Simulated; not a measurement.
# The cost of calculations on SnSi2N4

The system is a crystal of composition SnSi2N4. A relaxation of cell and atoms at the r²SCAN+rVV10 level (7 atoms, 8×8×8 k mesh) finished in 38 s, on 4 threads of an Arm Neoverse V2. Every run below took under five minutes.

Starting cell: 7 atoms, space group I4/mmm, edges of 5.691 Å, angles of 137.2°, 137.2° and 62.1°, 12.00 Å³ per atom. Relaxation of cell and atoms, computed with an electronic-structure code. Settings: plane waves to 500 eV with PAW; an 8×8×8 k mesh; no spin polarisation. r²SCAN+rVV10 took 38 s on 4 threads of an Arm Neoverse V2. Result: relaxed volume 11.98 Å³/atom, no gap.

Starting cell: 7 atoms, space group P1, edges of 5.587, 5.561 and 5.678 Å, angles of 136.8°, 136.9° and 62.4°, 11.68 Å³ per atom. Relaxation of cell and atoms, run with an electronic-structure code. Further output: fields on a grid. Settings: plane waves to 420 eV with PAW; a 6×6×6 k mesh; no spin polarisation. PBEsol took 2.7 min on 4 threads of an Arm Neoverse V2. Result: relaxed volume 11.38 Å³/atom, gap 0.74 eV.

The r²SCAN+rVV10 run was launched with `dft run input.yaml --threads 4 --pin off --max-ram 4608MiB --backend cpu --events-out ev --progress --plain --runs-dir out`.

Times are wall-clock times, each measured once on a host shared with other jobs, which makes it rough. The times of the program are those of a development build of December 2026. Gaps are read on the k mesh, which can miss the band edges. The results hold for the settings shown, and need not be converged.
